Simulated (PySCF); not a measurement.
# C5H7ClO: results and run times by method

C5H7ClO (SMILES CC=C(C)C(=O)Cl) has 14 atoms, and is taken here as neutral and with spin multiplicity 1. An NMR calculation at the PBE0/pcSseg-1 level (161 basis functions) finished in 18 s in PySCF, on 1 thread of an Arm Neoverse V1. Every run below took under a minute.

Neighbour distances: C–Cl 1.78 Å, C–O 1.19 Å, C–C 1.35 to 1.50 Å, C–H 1.08 to 1.09 Å. NMR calculations with field gradients, run with PySCF 2.14.0 (with in-house routines). Settings: pcSseg-1 (161 functions); density fitting.

| Method | Mean C shielding (ppm) | Mean H shielding (ppm) | HOMO–LUMO gap (eV) | Wall time | Hardware | Notes |
| --- | --- | --- | --- | --- | --- | --- |
| BLYP | 72.7 | 28.88 | 3.79 | 27 s | 1 thread, Arm Neoverse V2 | also a triplet excitation |
| PBE0 | 82.3 | 28.78 | 5.91 | 18 s | 1 thread, Arm Neoverse V1 |  |

No cost ratio is given, since the runs differ in hardware and settings.

Each time is the wall time of a single run on a shared host, where other jobs can slow it. Results belong to these settings; their convergence is not shown here.
